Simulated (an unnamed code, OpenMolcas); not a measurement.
# The cost of calculations on C2HCl5

C2HCl5 has 8 atoms, and is taken here with a charge of +1 and with spin multiplicity 2. A run at the CCSD(T)/def2-TZVPP level (286 basis functions) finished in 82 s in the unnamed code, on one NVIDIA H100 GPU and 2 threads of an AMD EPYC 7R13 (Zen 3).

Neighbour distances: C–Cl 1.76 to 1.77 Å, C–C 1.55 Å, C–H 1.09 Å. Single points, computed with the unnamed code. Settings: unrestricted. Each run used one NVIDIA H100 GPU and 2 threads of an AMD EPYC 7R13 (Zen 3).

| Method | Basis | Energy (hartree) | Correlation energy (hartree) | Wall time | Notes |
| --- | --- | --- | --- | --- | --- |
| PBE-D4 | def2-TZVPP (286 functions) | −2376.51342 | – | 15 s |  |
| r²SCAN-D4 | def2-TZVPP (286 functions) | −2377.32551 | – | 24 s |  |
| B3LYP-D4 | def2-TZVPP (286 functions) | −2377.59049 | – | 18 s |  |
| PBE0-D4 | def2-TZVPP (286 functions) | −2376.67098 | – | 16 s |  |
| ωB97M-V | def2-TZVPP (286 functions) | −2377.35465 | – | 17 s |  |
| B2PLYP | def2-TZVPP (286 functions) | −2376.78066 | – | 9.6 s | 27 frozen orbitals |
| MP2 | def2-QZVPP (494 functions) | −2374.90426 | −1.37009 | 52 s | 27 frozen orbitals |
| CCSD(T) | def2-TZVPP (286 functions) | −2374.87744 | −1.41070 | 82 s | 27 frozen orbitals |

No ratio to PBE-D4/def2-TZVPP is drawn for the higher levels, because of different settings or searches for a lower state. The T1 diagnostic reaches 0.066, so coupled cluster is less dependable here than usual.

Another geometry was used too. Neighbour distances: C–Cl 1.77 to 1.78 Å, C–C 1.52 Å, C–H 1.09 Å. Single points, run with OpenMolcas 26.06. Hardware for each run: 1 thread of an Arm Neoverse V1.

| Method | Basis | Energy (hartree) | Notes |
| --- | --- | --- | --- |
| r²SCAN | ANO-XS-VDZP (123 functions) | −2384.23173 | unrestricted; DKH2 |
| CCSD(T) | ANO-L-VDZ (85 functions) | −2373.72103 | 27 frozen orbitals; restricted open-shell |

The CCSD(T)/def2-TZVPP run was launched with `dft run in.yaml --threads 2 --pin off --events-out ev --progress --plain --max-ram 32768MiB --backend cuda --devices 0, --max-vram 18GiB`.

Each time is the wall time of a single run on a host shared with other jobs, which makes it rough. Other jobs may have used the GPU too. The times of the unnamed code are those of a development build of December 2026. Unless noted, its times include a search for a lower state from other starts. Results belong to these settings; their convergence is not shown here.
